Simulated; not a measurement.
# Timings for C3H7ClMg: LDA, CCSD(T) and more

C3H7ClMg (SMILES C[CH](C)[Mg][Cl]) has 12 atoms, and is taken here as neutral and with spin multiplicity 1. A run at the CCSD(T)/def2-TZVPP level (265 basis functions) took 3.8 min, on 4 threads of an Arm Neoverse V2. Every run below took under five minutes.

Neighbour distances: Mg–Cl 2.20 Å, Mg–C 2.10 Å, C–C 1.53 Å, C–H 1.09 to 1.10 Å. Single points, computed with an electronic-structure code. Hardware for each run: 4 threads of an Arm Neoverse V2.

| Method | Basis | Energy (hartree) | Correlation energy (hartree) | HOMO–LUMO gap (eV) | Dipole (D) | Wall time | Notes |
| --- | --- | --- | --- | --- | --- | --- | --- |
| LDA | def2-TZVPP (265 functions) | −775.35750 | – | 3.68 | – | 1.2 s |  |
| revPBE-D4 | def2-TZVPP (265 functions) | −778.78886 | – | 3.78 | – | 2.0 s |  |
| B97M-V | def2-TZVPP (265 functions) | −778.77277 | – | 3.99 | – | 8.5 s |  |
| r²SCAN-D4 | def2-TZVPP (265 functions) | −778.80004 | – | 4.26 | 2.26 | 4.4 s | also forces |
| HSE06-D4 | def2-TZVPP (265 functions) | −778.51075 | – | 4.78 | – | 2.9 s |  |
| PBE0-D4 | def2-TZVPP (265 functions) | −778.53207 | – | 5.53 | – | 2.7 s |  |
| ωB97X-V | def2-TZVPP (265 functions) | −778.79523 | – | 9.46 | – | 8.0 s |  |
| B2PLYP | def2-TZVPP (265 functions) | −778.62102 | – | – | – | 4.8 s | 9 frozen orbitals |
| MP2 | def2-QZVPP (514 functions) | −777.94989 | −1.01539 | – | – | 22 s | 9 frozen orbitals |
| RPA@PBE | def2-TZVPP (265 functions) | −778.37966 | −1.51785 | – | – | 7.0 s | 9 frozen orbitals |
| CCSD(T) | def2-TZVPP (265 functions) | −777.91957 | −1.01237 | – | – | 3.8 min | 9 frozen orbitals |

With matching settings and hardware, B2PLYP/def2-TZVPP took about 3.8 times as long as LDA/def2-TZVPP, RPA@PBE/def2-TZVPP about 5.6 times and CCSD(T)/def2-TZVPP about 180 times. No ratio to LDA/def2-TZVPP is drawn for r²SCAN-D4/def2-TZVPP or MP2/def2-QZVPP, since the runs differ in settings.

The CCSD(T)/def2-TZVPP run was launched with `dft run in.yaml --threads 4 --pin off --events-out ev --progress --plain --max-ram 10444MiB`.

Each time is the wall time of a single run on a host shared with other jobs, which makes it rough. The times of the program are those of a development build of December 2026. Unless noted, its times include a search for a lower state from other starts. The results hold for the settings shown, and need not be converged.
